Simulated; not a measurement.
# Timings for ZnH2SCl5: PBE, PBE0 and more

ZnH2SCl5 has 9 atoms, and is taken here with a charge of −2 and with spin multiplicity 2. A run at the PBE0-D4/def2-SVP level (149 basis functions) needed 12 s, on 4 threads of an Intel Xeon at 2.7 GHz. Every run below took under a minute.

Neighbour distances: Zn–Cl 2.44 to 2.65 Å, S–H 1.41 Å. No bond of normal length joins ZnCl5 and H2S, which come within 2.18 Å. Single points, computed with an electronic-structure code. Settings: def2-SVP (149 functions); unrestricted; no search from other starts. Each run used 4 threads of an Intel Xeon at 2.7 GHz.
- LDA (started from an earlier run): 2.7 s; energy −4467.12106 hartree
- PBE-D4 (started from an earlier run): 4.9 s; energy −4477.49171 hartree
- PBE0-D4: 12 s; energy −4477.73718 hartree

No ratio to PBE-D4 is drawn for PBE0-D4, since the runs differ in settings. The highest filled level lies above zero in at least one run, where the extra charge is then held only by the finite basis.

The PBE0-D4 run was launched with `dft run in.yaml --threads 4 --pin off --events-out ev --progress --plain --max-ram 4787MiB`.

Times are wall-clock times, each measured once on a host shared with other jobs, which makes it rough. The program was a development build of December 2026, and later builds may differ in speed. Results belong to these settings; their convergence is not shown here.
